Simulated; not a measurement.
# Timings for C5H7FO3: r²SCAN, CCSD(T) and more

C5H7FO3 (SMILES O=C(O)C1OCCC1F) has 16 atoms, and is taken here as neutral and with spin multiplicity 1. A run at the CCSD(T)/def2-SVP level (161 basis functions) finished in 90 s, on 4 threads of an Arm Neoverse V1. Every run below took under five minutes.

Neighbour distances include: C–F 1.39 Å, C–O 1.20 to 1.43 Å, C–C 1.52 to 1.53 Å, O–H 0.97 Å. Single points, run with an electronic-structure code. Each run used 4 threads of an Arm Neoverse V1.
- MP2 (def2-TZVPP, 377 functions; 9 frozen orbitals): 15 s; energy −519.42198 hartree, correlation energy −1.76198 hartree
- CCSD(T) (def2-SVP, 161 functions; 9 frozen orbitals): 90 s; energy −518.54074 hartree, correlation energy −1.49459 hartree

No ratio is drawn from the two times, since the runs differ in settings.

Another geometry was used too. Neighbour distances include: C–F 1.38 Å, C–O 1.20 to 1.42 Å, C–C 1.53 to 1.54 Å, O–H 0.97 Å. Single point, computed with an electronic-structure code. Settings: def2-SVP (161 functions); no search from other starts. r²SCAN-D4 took 2.8 s on 4 threads of an Arm Neoverse V1. Result: energy −519.60380 hartree.

The CCSD(T)/def2-SVP run was launched with `dft run input.yaml --threads 4 --pin off --max-ram 7830MiB --events-out events.jsonl --progress --plain --runs-dir runs`.

Each time is the wall time of a single run on a host shared with other jobs, which makes it rough. The program was a development build of December 2026, and later builds may differ in speed. Unless noted, its times include a search for a lower state from other starts. The results hold for the settings shown, and need not be converged.
